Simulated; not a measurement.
# Timings for C2H8ClGeN: r²SCAN, CCSD(T) and more

C2H8ClGeN (SMILES C[NH][GeH]([CH3])[Cl]) has 13 atoms, and is taken here as neutral and with spin multiplicity 1. A run at the CCSD(T)/def2-SVP level (132 basis functions) took 5.1 s, on 4 threads of an AMD EPYC 9R45 (Zen 5). Every run below took under ten seconds.

Neighbour distances include: Ge–Cl 2.22 Å, Ge–N 1.83 Å, Ge–C 1.95 Å, C–N 1.46 Å. Single points, computed with an electronic-structure code. Each run used 4 threads of an AMD EPYC 9R45 (Zen 5).
- MP2 (def2-TZVPP, 295 functions; 17 frozen orbitals): 2.0 s; energy −2670.85574 hartree, correlation energy −1.01531 hartree
- CCSD(T) (def2-SVP, 132 functions; 17 frozen orbitals): 5.1 s; energy −2670.16203 hartree, correlation energy −0.89820 hartree

No ratio is drawn from the two times, since the runs differ in settings.

Another geometry was used too. Neighbour distances include: Ge–Cl 2.10 Å, Ge–N 1.82 Å, Ge–C 1.99 Å, C–N 1.45 Å. Single point, computed with an electronic-structure code. Settings: def2-SVP (132 functions); no search from other starts. r²SCAN-D4 took 0.56 s on 4 threads of an AMD EPYC 9R45 (Zen 5). Result: energy −2672.41049 hartree.

The CCSD(T)/def2-SVP run was launched with `dft run input.yaml --threads 4 --pin off --max-ram 7830MiB --events-out events.jsonl --progress --plain --runs-dir runs`.

Times are wall-clock times, each measured once on a shared host, where other jobs can slow it. The times of the program are those of a development build of December 2026. Unless noted, its times include a search for a lower state from other starts. Results belong to these settings; their convergence is not shown here.
